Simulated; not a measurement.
# What PBE and PBE0 cost for C5H11N3Ti

C5H11N3Ti has 20 atoms, and is taken here as neutral and with spin multiplicity 3, which need not be its ground state. A run at the PBE0-D4/def2-TZVP level (359 basis functions) took 59 s, on 4 threads of an Arm Neoverse V1.

Neighbour distances include: Ti–N 1.90 Å, Ti–C 2.41 to 2.44 Å, C–C 1.41 to 1.42 Å, N–H 1.02 Å. Single points, run with an electronic-structure code. Settings: def2-TZVP (359 functions); unrestricted; no search from other starts. Hardware for each run: 4 threads of an Arm Neoverse V1.

| Method | Energy (hartree) | Wall time | Notes |
| --- | --- | --- | --- |
| PBE-D4 | −1210.34806 | 27 s | started from an earlier run |
| r²SCAN-D4 | −1210.77458 | 1.7 min | started from an earlier run |
| PBE0-D4 | −1210.37773 | 59 s |  |

No ratio to PBE-D4 is drawn for r²SCAN-D4 or PBE0-D4, because of different settings or a start from an earlier run.

The PBE0-D4 run was launched with `dft run in.yaml --threads 4 --pin off --events-out ev --progress --plain --max-ram 4787MiB`.

Times are wall-clock times, each measured once on a host shared with other jobs, which makes it rough. The times of the program are those of a development build of December 2026. Results belong to these settings; their convergence is not shown here.
